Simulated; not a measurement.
# What PBE and PBE0 cost for Ta2O4

Ta2O4 has 6 atoms, and is taken here as neutral and with spin multiplicity 3, which need not be its ground state. A run at the PBE0-D4/def2-TZVP level (204 basis functions) took 9.5 s, on 4 threads of an Arm Neoverse V2.

Neighbour distances: Ta–Ta 2.73 Å, Ta–O 1.71 to 1.94 Å. Single points, computed with an electronic-structure code. Settings: def2-TZVP (204 functions); unrestricted; no search from other starts; core potential. Each one ran with 4 threads of an Arm Neoverse V2.

| Method | Energy (hartree) | Wall time | Notes |
| --- | --- | --- | --- |
| PBE-D4 | −415.07093 | 3.8 s | started from an earlier run |
| r²SCAN-D4 | −415.21914 | 11 s | started from an earlier run |
| PBE0-D4 | −414.94039 | 9.5 s |  |

No ratio to PBE-D4 is drawn for r²SCAN-D4 or PBE0-D4, because of different settings or a start from an earlier run.

The PBE0-D4 run was launched with `dft run in.yaml --threads 4 --pin off --events-out ev --progress --plain --max-ram 4787MiB`.

Times are wall-clock times, each measured once on a host shared with other jobs, which makes it rough. The times of the program are those of a development build of December 2026. Results belong to these settings; their convergence is not shown here.
